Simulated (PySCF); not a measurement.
# How long does PBE0 take for C7H9FSeSi?

C7H9FSeSi (SMILES FC1=CC(C2C[Se]C2)=C[SiH2]1) has 19 atoms, and is taken here as neutral and with spin multiplicity 1. A run at the PBE0/def2-SVP level (207 basis functions) needed 18 s in PySCF, on 1 thread of an AMD EPYC 7B13 (Zen 3). Every run below took under a minute.

Neighbour distances include: C–Se 1.98 Å, Si–C 1.88 to 1.90 Å, C–F 1.35 Å, C–C 1.34 to 1.54 Å. NMR calculation, run with PySCF 2.14.0 (with in-house routines). Settings: pcSseg-1 (246 functions); density fitting; continuum solvent, dichloromethane. B97-2 took 53 s on 1 thread of an AMD EPYC 7B13 (Zen 3). Result: mean C shielding 86.1 ppm, mean H shielding 27.35 ppm, HOMO–LUMO gap 4.50 eV.

The geometry is the same as above. Single point, computed with PySCF 2.14.0 (with in-house routines). Settings: def2-SVP (207 functions); density fitting; continuum solvent, dichloromethane. PBE0 took 18 s on 1 thread of an AMD EPYC 7B13 (Zen 3). Result: energy −3061.50198 hartree, HOMO–LUMO gap 4.77 eV, dipole 3.24 D.

Times are wall-clock times, each measured once on a shared host, where other jobs can slow it. The results hold for the settings shown, and need not be converged.
